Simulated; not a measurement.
# The cost of calculations on GeNO2F

GeNO2F (SMILES O=N[O][Ge][F]) has 5 atoms, and is taken here as neutral and with spin multiplicity 1. A run at the r²SCAN-D4/def2-SVP level (88 basis functions) finished in 0.85 s, on 2 threads of an Intel Xeon 6975P-C (Granite Rapids). Every run below took under ten seconds.

Neighbour distances: Ge–F 1.78 Å, Ge–O 2.01 Å, N–O 1.22 to 1.29 Å. Single points, computed with an electronic-structure code. Hardware for each run: 2 threads of an Intel Xeon 6975P-C (Granite Rapids).

| Method | Basis | Energy (hartree) | HOMO–LUMO gap (eV) | Wall time | Notes |
| --- | --- | --- | --- | --- | --- |
| r²SCAN-D4 | def2-SVP (88 functions) | −2381.35524 | 2.03 | 0.85 s | no search from other starts |
| HF | STO-3G (38 functions) | −2351.11997 | – | 0.18 s |  |

No ratio is drawn from the two times, since the runs differ in settings.

The r²SCAN-D4/def2-SVP run was launched with `dft run input.yaml --threads 2 --pin off --max-ram 4350MiB --events-out events.jsonl --progress --plain --runs-dir runs`.

Each time is the wall time of a single run on a shared host, where other jobs can slow it. The program was a development build of December 2026, and later builds may differ in speed. Unless noted, its times include a search for a lower state from other starts. The results hold for the settings shown, and need not be converged.
